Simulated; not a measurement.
# The cost of calculations on Al14Ge2O24

The system is a supercell of composition Al14Ge2O24. A run at the HSE06 level (40 atoms, 1×1×1 shifted k mesh) finished in 32 s, on one NVIDIA H100 GPU and 5 threads of an AMD EPYC 7R13 (Zen 3).

Cell: 40 atoms, edges of 5.139, 10.279 and 10.279 Å, angles of 55.3°, 8.56 Å³ per atom. Single points with forces, populations and analysis of states, run with an electronic-structure code. Settings: a 1×1×1 shifted k mesh; no spin polarisation; symmetry off.

| Method | Basis | Gap (eV) | Largest force (eV/Å) | Wall time | Hardware |
| --- | --- | --- | --- | --- | --- |
| r²SCAN | PAW, 500 eV | 3.28 | 0.157 | 16 s | 5 threads, AMD EPYC 7R13 (Zen 3) |
| HSE06 | PAW, 420 eV | 4.23 | 0.225 | 32 s | 1 × NVIDIA H100 + 5 threads, AMD EPYC 7R13 (Zen 3) |

No ratio is drawn from the two times, since the runs differ in hardware and settings. At one k point in this cell, the results of HSE06 may be off. A busy host probably lengthened the run of HSE06.

The HSE06 run was launched with `dft run in.yaml --threads 5 --pin off --max-ram 61750MiB --runs-dir r --events-out ev --progress --plain --backend cuda --devices 0, --max-vram 37GiB`.

Each time is the wall time of a single run on a host shared with other jobs, which makes it rough. Other jobs may have used the GPU too. The program was a development build of December 2026, and later builds may differ in speed. Gaps lie between the cell's highest filled and lowest empty level on the k mesh. The 1×1×1 mesh is coarse, and a denser one would cost more. The results hold for the settings shown, and need not be converged.
